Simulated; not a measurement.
# C6H3Ga: results and run times by method

C6H3Ga (SMILES C#[C][Ga]([C]#C)[C]#C) has 10 atoms, and is taken here as neutral and with spin multiplicity 1. A run at the CCSD(T)/def2-TZVPP level (276 basis functions) took 1.8 min, on 4 threads of an AMD EPYC 9B45 (Zen 5). Every run below took under five minutes.

Neighbour distances: Ga–C 1.90 Å, C–C 1.21 Å, C–H 1.07 Å. Single points, computed with an electronic-structure code. Settings: def2-TZVPP (276 functions).

| Method | Energy (hartree) | Correlation energy (hartree) | HOMO–LUMO gap (eV) | Wall time | Hardware | Notes |
| --- | --- | --- | --- | --- | --- | --- |
| LDA | −2150.01854 | – | 3.90 | 0.65 s | 4 threads, AMD EPYC 9B45 (Zen 5) |  |
| BLYP-D4 | −2155.21116 | – | 3.91 | 1.1 s | 4 threads, AMD EPYC 9B45 (Zen 5) |  |
| B97M-V | −2154.83257 | – | 4.31 | 3.4 s | 4 threads, AMD EPYC 9B45 (Zen 5) |  |
| r²SCAN-D4 | −2155.04198 | – | 4.39 | 2.0 s | 4 threads, AMD EPYC 9B45 (Zen 5) | also forces |
| HSE06-D4 | −2154.63884 | – | 5.21 | 1.6 s | 4 threads, AMD EPYC 9B45 (Zen 5) |  |
| PBE0-D4 | −2154.65266 | – | 5.98 | 1.5 s | 4 threads, AMD EPYC 9B45 (Zen 5) |  |
| ωB97X-V | −2154.94400 | – | 10.32 | 3.5 s | 4 threads, AMD EPYC 9B45 (Zen 5) |  |
| B2PLYP | −2154.64229 | – | – | 2.8 s | 4 threads, AMD EPYC 9B45 (Zen 5) | 15 frozen orbitals |
| MP2 | −2153.23315 | −1.10343 | – | 3.1 s | 4 threads, Intel Xeon 6975P-C (Granite Rapids) | 15 frozen orbitals |
| RPA@PBE | −2153.77076 | −1.72043 | – | 2.3 s | 4 threads, AMD EPYC 9B45 (Zen 5) | 15 frozen orbitals |
| CCSD(T) | −2153.30767 | −1.17795 | – | 1.8 min | 4 threads, AMD EPYC 9B45 (Zen 5) | 15 frozen orbitals |

At the same numerical settings on the same kind of machine, B2PLYP took about 2.5 times as long as BLYP-D4, RPA@PBE about 2.1 times and CCSD(T) about 100 times. No ratio to BLYP-D4 is drawn for r²SCAN-D4 or MP2, since the runs differ in hardware or settings. MP2 gives 94 % of the correlation energy of CCSD(T).

The CCSD(T) run was launched with `dft run in.yaml --threads 4 --pin off --events-out ev --progress --plain --max-ram 10444MiB`.

Times are wall-clock times, each measured once on a shared host, where other jobs can slow it. The times of the program are those of a development build of December 2026. Unless noted, its times include a search for a lower state from other starts. The results hold for the settings shown, and need not be converged.
